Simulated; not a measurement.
# B32N31Br: results and run times by method

The system is a supercell of composition B32N31Br with a charge of −1 per cell. A run at the HSE06 level (64 atoms, 1×1×1 shifted k mesh) took 1.8 min, on 7 threads of an Arm Neoverse V2. Every run below took under five minutes.

Starting cell: 64 atoms, edges of 7.212 Å, angles of 90°, 5.86 Å³ per atom. Relaxation of the atoms, computed with an electronic-structure code. Further output: populations. Settings: plane waves to 420 eV with PAW; a 1×1×1 shifted k mesh; spin-polarised; symmetry off. PBEsol took 2.2 min on 7 threads of an Arm Neoverse V2. Result: gap 0.45 eV, net moment 1.00 μB.

Cell: 64 atoms, edges of 7.212 Å, angles of 90°, 5.86 Å³ per atom. Its atoms' positions may differ from those above. Single point with forces, populations and analysis of states, computed with an electronic-structure code. Settings: plane waves to 420 eV with PAW; a 1×1×1 shifted k mesh; spin-polarised; symmetry off. HSE06 took 1.8 min on 7 threads of an Arm Neoverse V2. Result: gap 1.43 eV, largest force 0.646 eV/Å, net moment 1.00 μB.

At one k point in this cell, the results of HSE06 may be off. The forces show that the atoms are well away from equilibrium.

The HSE06 run was launched with `dft run in.yaml --threads 7 --pin off --max-ram 13300MiB --runs-dir r --events-out ev --progress --plain`.

Each time is the wall time of a single run on a host shared with other jobs, which makes it rough. The times of the program are those of a development build of December 2026. With spin, its times can include a search for a lower state. Gaps lie between the cell's highest filled and lowest empty level on the k mesh. The 1×1×1 mesh is coarse, and a denser one would cost more. Some runs may not have reached the lowest state. Results belong to these settings; their convergence is not shown here.
